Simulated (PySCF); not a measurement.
# The cost of calculations on C5H7ClO2

C5H7ClO2 (SMILES O=C1CCC(Cl)CO1) has 15 atoms, and is taken here as neutral and with spin multiplicity 1. A run at the PBE0/def2-SVP level (151 basis functions) took 5.7 s in PySCF, on 1 thread of an AMD EPYC 9R45 (Zen 5).

Neighbour distances: C–Cl 1.79 Å, C–O 1.20 to 1.42 Å, C–C 1.52 to 1.53 Å, C–H 1.09 to 1.10 Å. Single points, computed with PySCF 2.14.0 (with in-house routines). Settings: def2-SVP (151 functions); density fitting. Each one ran with 1 thread of an AMD EPYC 9R45 (Zen 5).
- OLYP (continuum solvent, acetonitrile): 5.4 s; energy −804.91344 hartree, HOMO–LUMO gap 5.42 eV, dipole 3.39 D
- PBE0 (continuum solvent, dichloromethane): 5.7 s; energy −804.48111 hartree, HOMO–LUMO gap 8.12 eV, dipole 3.57 D

No cost ratio is given, since the runs differ in settings.

Times are wall-clock times, each measured once on a shared host, where other jobs can slow it. Results belong to these settings; their convergence is not shown here.
